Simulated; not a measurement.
# How long does r²SCAN take for BaB4Cl2?

The system is a crystal of composition BaB4Cl2. A run at the r²SCAN level (7 atoms, 10×10×6 k mesh) finished in 58 s, on 1 thread of an Intel Xeon Platinum 8488C (Sapphire Rapids). Every run below took under five minutes.

Cell: 7 atoms, space group C2/m, edges of 6.784, 6.784 and 6.559 Å, angles of 111.7°, 111.7° and 27.7°, 18.52 Å³ per atom. Single points with forces and stress, run with an electronic-structure code. Settings: a 10×10×6 k mesh; no spin polarisation. Each one ran with 1 thread of an Intel Xeon Platinum 8488C (Sapphire Rapids).

| Method | Basis | Gap (eV) | Pressure (GPa) | Largest force (eV/Å) | Wall time | Notes |
| --- | --- | --- | --- | --- | --- | --- |
| PBE | PAW, 420 eV | none | 0.0 | 0.006 | 2.6 min | also bands on a path, DOS, Bader charges, populations and fields on a grid |
| r²SCAN | PAW, 500 eV | none | −0.7 | 0.086 | 58 s |  |

No cost ratio is given, since the runs differ in settings.

The r²SCAN run was launched with `dft run input.yaml --threads 1 --pin off --max-ram 2560MiB --backend cpu --events-out ev --progress --plain --runs-dir out`.

Times are wall-clock times, each measured once on a host shared with other jobs, which makes it rough. The times of the program are those of a development build of December 2026. Results belong to these settings; their convergence is not shown here.
